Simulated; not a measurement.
CoPH3Cl5 at 8 levels of theory: results, times and hardware

CoPH3Cl5 has 10 atoms, and is taken here with a charge of −2 and with spin multiplicity 3, which need not be its ground state. A run at the MP2/def2-TZVPD level (348 basis functions) needed 1.8 min, on 4 threads of an Arm Neoverse N1, building on an earlier run. Every run below took under five minutes.

Neighbour distances: Co–Cl 2.30 to 2.54 Å, Co–P 2.25 Å, P–H 1.41 to 1.42 Å. Single points, computed with an electronic-structure code. Settings: unrestricted; started from an earlier run. Hardware for each run: 4 threads of an Arm Neoverse N1.

Method        Basis                       Energy (hartree)  Correlation energy (hartree)  Wall time  Notes
BLYP-D4       def2-TZVPD (348 functions)  −4027.36402       –                             82 s       no search from other starts
PBE-D4        def2-TZVPD (348 functions)  −4025.95615       –                             75 s       no search from other starts
r²SCAN-D4     def2-TZVPD (348 functions)  −4027.08917       –                             3.3 min    no search from other starts
HF            STO-3G (75 functions)       −3978.04323       –                             6.0 s      no search from other starts
CAM-B3LYP-D4  def2-TZVPD (348 functions)  −4027.42440       –                             3.4 min    no search from other starts
PBE0-D4       def2-SVP (154 functions)    −4024.99740       –                             56 s
B2PLYP        def2-TZVPD (348 functions)  −4026.24113       –                             3.5 min    35 frozen orbitals; no search from other starts
MP2           def2-TZVPD (348 functions)  −4023.28000       −1.65995                      1.8 min    35 frozen orbitals; no search from other starts

No ratio to PBE-D4/def2-TZVPD is drawn for the higher levels, because of different settings or a start from an earlier run. The highest filled level lies above zero in at least one run, where the extra charge is then held only by the finite basis. ⟨S²⟩ of the unrestricted determinant reaches 2.90, against 2.00 for a pure spin state.

The MP2/def2-TZVPD run was launched with:
    dft run in.yaml --threads 4 --pin off --events-out ev --progress --plain --max-ram 8704MiB

Each time is the wall time of a single run on a shared host, where other jobs can slow it. The program was a development build of December 2026, and later builds may differ in speed. Unless noted, its times include a search for a lower state from other starts. The results hold for the settings shown, and need not be converged.
